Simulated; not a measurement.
# The cost of calculations on C5H2N4

C5H2N4 (SMILES N#Cc1c[nH]c(C#N)n1) has 11 atoms, and is taken here as neutral and with spin multiplicity 1. A run at the CCSD(T)/def2-SVP level (136 basis functions) finished in 32 s, on 2 threads of an Intel Xeon Platinum 8488C (Sapphire Rapids).

Neighbour distances: C–N 1.16 to 1.38 Å, C–C 1.39 to 1.43 Å, N–H 1.01 Å, C–H 1.09 Å. Single points, computed with an electronic-structure code. Hardware for each run: 2 threads of an Intel Xeon Platinum 8488C (Sapphire Rapids).
- MP2 (def2-TZVPP, 307 functions; 9 frozen orbitals): 12 s; energy −409.94546 hartree, correlation energy −1.52869 hartree
- CCSD(T) (def2-SVP, 136 functions; 9 frozen orbitals): 32 s; energy −409.28485 hartree, correlation energy −1.33357 hartree

No ratio is drawn from the two times, since the runs differ in settings.

Another geometry was used too. Neighbour distances: C–N 1.15 to 1.37 Å, C–C 1.38 to 1.41 Å, N–H 1.01 Å, C–H 1.07 Å. Single point, computed with an electronic-structure code. Settings: def2-SVP (136 functions); no search from other starts. r²SCAN-D4 took 1.9 s on 2 threads of an Intel Xeon Platinum 8488C (Sapphire Rapids). Result: energy −410.16476 hartree, HOMO–LUMO gap 4.54 eV.

The CCSD(T)/def2-SVP run was launched with `dft run input.yaml --threads 2 --pin off --max-ram 5220MiB --events-out events.jsonl --progress --plain --runs-dir runs`.

Each time is the wall time of a single run on a shared host, where other jobs can slow it. The times of the program are those of a development build of December 2026. Unless noted, its times include a search for a lower state from other starts. The results hold for the settings shown, and need not be converged.
